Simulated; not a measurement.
# What HF and r²SCAN cost for C4H4Zn

C4H4Zn has 9 atoms, and is taken here as neutral and with spin multiplicity 1. A run at the r²SCAN-D4/def2-SVP level (107 basis functions) needed 3.6 s, on 2 threads of an Intel Xeon at 2.5 GHz (Skylake/Cascade Lake).

Neighbour distances: Zn–C 2.04 to 2.33 Å, C–C 1.32 to 1.46 Å, C–H 1.08 Å. Single points, computed with an electronic-structure code. Each one ran with 2 threads of an Intel Xeon at 2.5 GHz (Skylake/Cascade Lake).

| Method | Basis | Energy (hartree) | HOMO–LUMO gap (eV) | Wall time | Notes |
| --- | --- | --- | --- | --- | --- |
| r²SCAN-D4 | def2-SVP (107 functions) | −1933.61755 | 2.82 | 3.6 s | no search from other starts |
| HF | STO-3G (42 functions) | −1909.12199 | – | 5.7 s |  |

No ratio is drawn from the two times, since the runs differ in settings.

The r²SCAN-D4/def2-SVP run was launched with `dft run input.yaml --threads 2 --pin off --max-ram 4350MiB --events-out events.jsonl --progress --plain --runs-dir runs`.

Each time is the wall time of a single run on a shared host, where other jobs can slow it. The program was a development build of December 2026, and later builds may differ in speed. Unless noted, its times include a search for a lower state from other starts. Results belong to these settings; their convergence is not shown here.
